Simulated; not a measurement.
# Timings for CH3Cl4NW: PBE, CCSD(T) and more

CH3Cl4NW has 10 atoms, and is taken here as neutral and with spin multiplicity 1. A run at the CCSD(T)/def2-SVP level (147 basis functions) took 52 s, on 4 threads of an Arm Neoverse V1, building on an earlier run. Every run below took under a minute.

Neighbour distances: W–Cl 2.33 Å, W–N 1.72 Å, C–N 1.41 Å, C–H 1.11 Å. Single points, run with an electronic-structure code. Settings: no search from other starts; core potential; started from an earlier run. Each one ran with 4 threads of an Arm Neoverse V1.

| Method | Basis | Energy (hartree) | Correlation energy (hartree) | HOMO–LUMO gap (eV) | Dipole (D) | Wall time | Notes |
| --- | --- | --- | --- | --- | --- | --- | --- |
| PBE-D4 | def2-TZVP (268 functions) | −2002.09571 | – | 2.21 | – | 5.0 s |  |
| r²SCAN-D4 | def2-TZVP (268 functions) | −2002.77007 | – | 2.51 | – | 12 s |  |
| LC-ωPBE | def2-TZVP (268 functions) | −2002.31345 | – | 8.85 | – | 7.5 s |  |
| PBE0-D4 | def2-TZVP (268 functions) | −2002.17177 | – | 4.13 | 4.06 | 14 s | also forces |
| ωB97X-V | def2-TZVP (268 functions) | −2002.53335 | – | 8.44 | – | 22 s |  |
| B2PLYP | def2-TZVP (268 functions) | −2002.15560 | – | – | – | 15 s | 22 frozen orbitals |
| MP2 | def2-TZVP (268 functions) | −2000.30692 | −1.58921 | – | – | 10 s | 22 frozen orbitals |
| RPA@PBE | def2-TZVP (268 functions) | −2000.99896 | −2.39388 | – | – | 15 s | 22 frozen orbitals |
| CCSD(T) | def2-SVP (147 functions) | −1999.24984 | −1.29436 | – | – | 52 s | 22 frozen orbitals |

No ratio to PBE-D4/def2-TZVP is drawn for the higher levels, because of different settings or a start from an earlier run.

The CCSD(T)/def2-SVP run was launched with `dft run in.yaml --threads 4 --pin off --events-out ev --progress --plain --max-ram 4787MiB`.

Each time is the wall time of a single run on a shared host, where other jobs can slow it. The program was a development build of December 2026, and later builds may differ in speed. The results hold for the settings shown, and need not be converged.
